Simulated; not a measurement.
Timings for ZrGeH4OCl4: PBE, CCSD(T) and more

ZrGeH4OCl4 has 11 atoms, and is taken here as neutral and with spin multiplicity 1. A run at the CCSD(T)/def2-TZVPP level needed 15 s, on one NVIDIA H100 GPU and 2 threads of an AMD EPYC 7R13 (Zen 3). Every run below took under a minute.

Neighbour distances include: Zr–Cl 2.34 to 2.38 Å, Zr–O 2.27 Å, Ge–O 1.85 Å, Ge–H 1.53 to 1.54 Å. Single points, run with an electronic-structure code. Settings: def2-TZVPP; core potential.

Method     Energy (hartree)  Dipole (D)  Wall time  Hardware                                                 Notes
LDA        −4033.17679       5.87        6.2 s      8 threads, Intel Xeon at 2.5 GHz (Skylake/Cascade Lake)  also forces
PBE-D4     −4041.81936       5.83        8.3 s      8 threads, Intel Xeon at 2.5 GHz (Skylake/Cascade Lake)  also forces
B97M-V     −4042.08611       5.94        24 s       8 threads, Intel Xeon at 2.5 GHz (Skylake/Cascade Lake)  also forces
r²SCAN-D4  −4042.81739       6.04        16 s       8 threads, Intel Xeon at 2.5 GHz (Skylake/Cascade Lake)  also forces
B3LYP-D4   −4043.09511       6.09        22 s       8 threads, Intel Xeon at 2.5 GHz (Skylake/Cascade Lake)  also forces
PBE0-D4    −4041.99658       6.13        22 s       8 threads, Intel Xeon at 2.5 GHz (Skylake/Cascade Lake)  also forces
ωB97M-V    −4042.63133       6.24        40 s       8 threads, Intel Xeon at 2.5 GHz (Skylake/Cascade Lake)  also forces
B2PLYP     −4041.92912       –           22 s       8 threads, Intel Xeon at 2.5 GHz (Skylake/Cascade Lake)
MP2        −4039.17687       –           17 s       8 threads, Intel Xeon at 2.5 GHz (Skylake/Cascade Lake)
CCSD(T)    −4039.31256       –           15 s       1 × NVIDIA H100 + 2 threads, AMD EPYC 7R13 (Zen 3)

At the same numerical settings on the same kind of machine, r²SCAN-D4 took about 1.9 times as long as PBE-D4, and ωB97M-V about 4.8 times. No ratio to PBE-D4 is drawn for B2PLYP, MP2 or CCSD(T), since the runs differ in hardware or settings.

The MP2 run was launched with:
    dft run input.yaml --threads 8 --pin off --max-ram 18432MiB --backend cpu --events-out ev --progress --plain --runs-dir out

Each time is the wall time of a single run on a shared host, where other jobs can slow it. Other jobs may have used the GPU too. The program was a development build of December 2026, and later builds may differ in speed. Unless noted, its times include a search for a lower state from other starts. Results belong to these settings; their convergence is not shown here.
